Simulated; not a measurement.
# What PBE and HSE06 cost for Si47O95

The system is a supercell of composition Si47O95 with a charge of −1 per cell. A run at the HSE06 level (142 atoms, 1×1×1 k mesh) finished in 2.2 min, on one NVIDIA H100 GPU and 4 threads of an AMD EPYC 7R13 (Zen 3), building on an earlier run. Every run below took under five minutes.

Cell: 142 atoms, edges of 11.362, 14.372 and 14.189 Å, angles of 90°, 90° and 108.4°, 15.48 Å³ per atom. Single points with forces, run with an electronic-structure code. Settings: a 1×1×1 k mesh; spin-polarised; total moment held. Each one ran with one NVIDIA H100 GPU and 4 threads of an AMD EPYC 7R13 (Zen 3).

| Method | Basis | Gap (eV) | Largest force (eV/Å) | Net moment (μB) | Wall time | Notes |
| --- | --- | --- | --- | --- | --- | --- |
| PBE | PAW (an earlier set), 420 eV | 0.67 | 0.033 | 1.00 | 8.6 s | started from an earlier run |
| r²SCAN | PAW (an earlier set), 500 eV | 0.98 | 0.433 | 1.00 | 22 s |  |
| HSE06 | PAW (an earlier set), 420 eV | 1.63 | 0.493 | 1.00 | 2.2 min | started from an earlier run; also populations, field gradients and analysis of states |

No ratio to PBE is drawn for r²SCAN or HSE06, since the runs differ in settings. The gap is 0.96 eV wider with HSE06 than with PBE.

Times are wall-clock times, each measured once on a host shared with other jobs, which makes it rough. Other jobs may have used the GPU too. The program was a development build of December 2026, and later builds may differ in speed. With spin, its times can include a search for a lower state. Gaps lie between the cell's highest filled and lowest empty level on the k mesh. Results belong to these settings; their convergence is not shown here.
